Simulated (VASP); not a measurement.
# The cost of calculations on Pa

The system is a periodic cell of composition Pa. A run at the B3LYP level (1 atom, 6×6×6 k mesh) finished in 67 min in VASP, with 1 MPI rank on an Intel Xeon (Emerald Rapids).

Cell: 1 atom, edges of 3.314, 3.314 and 3.299 Å, angles of 104.2°, 104.2° and 120.5°, 27.11 Å³ per atom. Single point, run with VASP 6.6.1. Settings: plane waves to 400 eV with PAW (Pa); a 6×6×6 k mesh; no spin polarisation. B3LYP took 67 min with 1 MPI rank on an Intel Xeon (Emerald Rapids). Result: no gap, pressure −2.8 GPa.

The time of B3LYP includes a first step with PBE, which took 7.8 s.

Another cell: 1 atom, edges of 3.152, 3.152 and 3.149 Å, angles of 104.3°, 104.3° and 120.2°, 23.48 Å³ per atom. Single point with fields on a grid, run with VASP 6.6.1. Settings: plane waves to 500 eV with PAW (Pa); a 21×21×19 k mesh; no spin polarisation. PBEsol took 3.8 min with 1 MPI rank on an Intel Xeon. Result: no gap, pressure 0.6 GPa.

Each step of the B3LYP run was launched with `mpirun -np 1 vasp_std > vasp.out`.

Times are wall-clock times, each measured once on a host shared with other jobs, which makes it rough. Results belong to these settings; their convergence is not shown here.
